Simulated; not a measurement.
# Timings for Be31Se32: PBEsol and HSE06

The system is a supercell of composition Be31Se32 with a charge of −1 per cell. A run at the HSE06 level (63 atoms, 1×1×1 shifted k mesh) took 56 s, on one NVIDIA GB200 GPU and 8 threads of an Arm Neoverse V2. Every run below took under a minute.

Cell: 63 atoms, edges of 10.258 Å, angles of 90°, 17.13 Å³ per atom. Single point with forces, populations and analysis of states, computed with an electronic-structure code. Settings: plane waves to 420 eV with PAW; a 1×1×1 shifted k mesh; spin-polarised; symmetry off. HSE06 took 56 s on one NVIDIA GB200 GPU and 8 threads of an Arm Neoverse V2. Result: largest force 0.151 eV/Å.

At one k point in this cell, the results of HSE06 may be off.

Starting cell: 63 atoms, edges of 10.258 Å, angles of 90°, 17.13 Å³ per atom. Its atoms' positions may differ from those above. Relaxation of the atoms, computed with an electronic-structure code. Further output: populations. Settings: plane waves to 420 eV with PAW; a 1×1×1 shifted k mesh; spin-polarised; symmetry off. PBEsol took 4.1 s on one NVIDIA GB200 GPU and 8 threads of an Arm Neoverse V2. Result: no gap, net moment 1.00 μB.

The HSE06 run was launched with `dft run in.yaml --threads 8 --pin off --max-ram 118750MiB --runs-dir r --events-out ev --progress --plain --backend cuda --devices 0, --max-vram 170GiB`.

Each time is the wall time of a single run on a shared host, where other jobs can slow it. Other jobs may have used the GPU too. The program was a development build of December 2026, and later builds may differ in speed. With spin, its times can include a search for a lower state. The 1×1×1 mesh is coarse, and a denser one would cost more. Results belong to these settings; their convergence is not shown here.
